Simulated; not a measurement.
# C5H5FO3 at 3 levels of theory: results, times and hardware

C5H5FO3 (SMILES C=CC1(F)COC(=O)O1) has 14 atoms, and is taken here as neutral and with spin multiplicity 1. A run at the CCSD(T)/def2-SVP level (151 basis functions) took 93 s, on 2 threads of an Arm Neoverse V2.

Neighbour distances: C–F 1.37 Å, C–O 1.18 to 1.41 Å, C–C 1.33 to 1.53 Å, C–H 1.09 to 1.10 Å. Single points, run with an electronic-structure code. Each one ran with 2 threads of an Arm Neoverse V2.
- MP2 (def2-TZVPP, 349 functions; 9 frozen orbitals): 17 s; energy −518.21100 hartree, correlation energy −1.71964 hartree
- CCSD(T) (def2-SVP, 151 functions; 9 frozen orbitals): 93 s; energy −517.33304 hartree, correlation energy −1.45681 hartree

No ratio is drawn from the two times, since the runs differ in settings.

Another geometry was used too. Neighbour distances: C–F 1.38 Å, C–O 1.18 to 1.41 Å, C–C 1.32 to 1.55 Å, C–H 1.07 to 1.09 Å. Single point, computed with an electronic-structure code. Settings: def2-SVP (151 functions); no search from other starts. r²SCAN-D4 took 3.9 s on 2 threads of an Arm Neoverse V2. Result: energy −518.39542 hartree, HOMO–LUMO gap 5.94 eV.

The CCSD(T)/def2-SVP run was launched with `dft run input.yaml --threads 2 --pin off --max-ram 5220MiB --events-out events.jsonl --progress --plain --runs-dir runs`.

Each time is the wall time of a single run on a host shared with other jobs, which makes it rough. The program was a development build of December 2026, and later builds may differ in speed. Unless noted, its times include a search for a lower state from other starts. Results belong to these settings; their convergence is not shown here.
